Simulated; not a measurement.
# Timings for LaY3N4: PBE, HSE06 and more

The system is a crystal of composition LaY3N4. A run at the HSE06 level (8 atoms, 4×4×4 k mesh) finished in 4.1 min, on 4 threads of an Arm Neoverse V1. Every run below took under five minutes.

Cell: 8 atoms, space group Cm, edges of 6.515, 6.515 and 7.072 Å, angles of 122.7°, 122.7° and 36.3°, 18.28 Å³ per atom. Single points with forces, stress and bands on a path, computed with an electronic-structure code. Settings: no spin polarisation. Hardware for each run: 4 threads of an Arm Neoverse V1.

| Method | Basis | k mesh | Gap (eV) | Pressure (GPa) | Largest force (eV/Å) | Wall time | Notes |
| --- | --- | --- | --- | --- | --- | --- | --- |
| PBE | PAW, 420 eV | 8×8×4 | 1.35 | 0.7 | 0.055 | 18 s |  |
| r²SCAN | PAW, 500 eV | 8×8×4 | 1.67 | 0.0 | 0.004 | 33 s |  |
| HSE06 | PAW, 420 eV | 4×4×4 | 2.42 | −1.1 | 0.064 | 4.1 min |  |
| PBE0 | PAW, 420 eV | 4×4×4 | 3.11 | −1.0 | 0.062 | 4.0 min | also fields on a grid |

No ratio to PBE is drawn for r²SCAN, HSE06 or PBE0, since the runs differ in settings.

Starting cell: 8 atoms, space group Cm, edges of 6.552, 6.552 and 7.057 Å, angles of 122.4°, 122.4° and 36.1°, 18.42 Å³ per atom. Relaxation of cell and atoms, computed with an electronic-structure code. Further output: fields on a grid. Settings: plane waves to 500 eV with PAW; a 6×6×4 k mesh; no spin polarisation. r²SCAN took 2.2 min on 4 threads of an Arm Neoverse V1. Result: relaxed volume 18.28 Å³/atom, gap 1.61 eV.

The HSE06 run was launched with `dft run input.yaml --threads 4 --pin off --max-ram 6451MiB --backend cpu --events-out ev --progress --plain --runs-dir out`.

Times are wall-clock times, each measured once on a host shared with other jobs, which makes it rough. The program was a development build of December 2026, and later builds may differ in speed. Gaps are read on the k mesh, which can miss the band edges. Results belong to these settings; their convergence is not shown here.
